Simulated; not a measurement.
# NaScCl4 at 2 levels of theory: results, times and hardware

The system is a crystal of composition NaScCl4. A relaxation of cell and atoms at the r²SCAN+rVV10 level (6 atoms, 4×4×6 k mesh) needed 54 s, on 2 threads of an AMD EPYC 7R13 (Zen 3).

Starting cell: 6 atoms, space group Cmmm, edges of 6.334, 6.334 and 3.793 Å, angles of 90°, 90° and 93.7°, 25.31 Å³ per atom. Relaxation of cell and atoms, computed with an electronic-structure code. Settings: plane waves to 500 eV with PAW; a 4×4×6 k mesh; no spin polarisation. r²SCAN+rVV10 took 54 s on 2 threads of an AMD EPYC 7R13 (Zen 3). Result: relaxed volume 24.77 Å³/atom, gap 3.37 eV.

Starting cell: 12 atoms, space group P1, edges of 6.257, 6.246 and 7.701 Å, angles of 88.3°, 90.6° and 93.3°, 25.02 Å³ per atom. Relaxation of cell and atoms, computed with an electronic-structure code. Further output: fields on a grid. Settings: plane waves to 420 eV with PAW; a 4×4×2 k mesh; no spin polarisation. PBEsol took 72 s on one NVIDIA H100 GPU and 2 threads of an AMD EPYC 7R13 (Zen 3). Result: relaxed volume 24.86 Å³/atom, gap 3.19 eV.

The r²SCAN+rVV10 run was launched with `dft run input.yaml --threads 2 --pin off --max-ram 20275MiB --backend cpu --events-out ev --progress --plain --runs-dir out`.

Each time is the wall time of a single run on a host shared with other jobs, which makes it rough. Other jobs may have used the GPU too. The times of the program are those of a development build of December 2026. Gaps are read on the k mesh, which can miss the band edges. The results hold for the settings shown, and need not be converged.
